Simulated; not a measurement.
# The cost of calculations on B8P7H24

B8P7H24 has 39 atoms, and is taken here as neutral and with spin multiplicity 2. A run at the B3LYP-D4/def2-TZVP level (651 basis functions) took 17 s, on one NVIDIA H100 GPU and 2 threads of an AMD EPYC 7R13 (Zen 3), building on an earlier run. Every run below took under five minutes.

Neighbour distances: B–P 1.94 to 1.98 Å, P–H 1.42 Å, B–H 1.22 Å. Single points, run with an electronic-structure code. Settings: def2-TZVP (651 functions); unrestricted; no search from other starts; density fitting. Hardware for each run: one NVIDIA H100 GPU and 2 threads of an AMD EPYC 7R13 (Zen 3).

| Method | Energy (hartree) | Wall time | Notes |
| --- | --- | --- | --- |
| PBE-D4 | −2601.55638 | 21 s | started from an earlier run |
| B3LYP-D4 | −2603.22255 | 17 s | started from an earlier run |
| PBE0-D4 | −2601.83037 | 20 s |  |

No ratio to PBE-D4 is drawn for B3LYP-D4 or PBE0-D4, because of different settings or a start from an earlier run. A busy host probably lengthened the runs of PBE-D4, B3LYP-D4 and PBE0-D4.

The starting geometry is the same as above. Geometry optimisation, computed with an electronic-structure code. Settings: def2-SVP (358 functions); unrestricted; no search from other starts. r²SCAN-D4 took 69 s on one NVIDIA H100 GPU and 2 threads of an AMD EPYC 7R13 (Zen 3). Result: energy −2601.65629 hartree, dipole 6.61 D.

The B3LYP-D4/def2-TZVP run was launched with `dft run in.yaml --threads 2 --pin off --events-out ev --progress --plain --max-ram 32768MiB --backend cuda --devices 0, --max-vram 18GiB`.

Times are wall-clock times, each measured once on a shared host, where other jobs can slow it. Other jobs may have used the GPU too. The program was a development build of December 2026, and later builds may differ in speed. Results belong to these settings; their convergence is not shown here.
